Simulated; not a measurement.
# Timings for AsF: PBE, CCSD(T) and more

AsF has 2 atoms, and is taken here with a charge of −1 and with spin multiplicity 6, which need not be its ground state. A run at the CCSD(T)/cc-pVDZ level (41 basis functions) finished in 22 s, on 1 thread of an Arm Neoverse V2. Every run below took under five minutes.

No bond of normal length joins F and As, which come within 2.23 Å. Single points, computed with an electronic-structure code. Hardware for each run: 1 thread of an Arm Neoverse V2.

| Method | Basis | Energy (hartree) | Correlation energy (hartree) | Wall time | Notes |
| --- | --- | --- | --- | --- | --- |
| PBE | aug-cc-pVDZ (59 functions) | −2334.99965 | – | 15 s | unrestricted |
| r²SCAN | aug-cc-pVDZ (59 functions) | −2335.37460 | – | 56 s | unrestricted |
| HF | aug-cc-pVDZ (59 functions) | −2333.42372 | – | 8.5 s | unrestricted |
| B3LYP | aug-cc-pVDZ (59 functions) | −2335.46699 | – | 17 s | unrestricted |
| PBE0 | aug-cc-pVDZ (59 functions) | −2335.06530 | – | 16 s | unrestricted |
| ωB97M-V | aug-cc-pVDZ (59 functions) | −2335.27715 | – | 42 s | unrestricted |
| B2PLYP | aug-cc-pVDZ (59 functions) | −2334.94201 | – | 19 s | 15 frozen orbitals; unrestricted |
| RPA@PBE | aug-cc-pVDZ (59 functions) | −2333.81485 | −0.43133 | 25 s | 15 frozen orbitals; unrestricted |
| SC-NEVPT2(13,11) | aug-cc-pVDZ (59 functions) | −2333.63852 | – | 62 s | frozen core; restricted open-shell |
| BCCD | aug-cc-pVDZ (59 functions) | −2333.67855 | −0.25483 | 35 s | 15 frozen orbitals; unrestricted |
| CCSD(T) | cc-pVDZ (41 functions) | −2333.34033 | −0.26627 | 22 s | 10 frozen orbitals; unrestricted; also forces |

No ratio to PBE/aug-cc-pVDZ is drawn for the higher levels, because of different settings or searches for a lower state. The highest filled level lies above zero in at least one run, where the extra charge is then held only by the finite basis.

The CCSD(T)/cc-pVDZ run was launched with `dft run in.yaml --threads 1 --pin off --events-out ev --progress --plain --max-ram 2393MiB`.

Times are wall-clock times, each measured once on a shared host, where other jobs can slow it. The program was a development build of December 2026, and later builds may differ in speed. Unless noted, its times include a search for a lower state from other starts. Results belong to these settings; their convergence is not shown here.
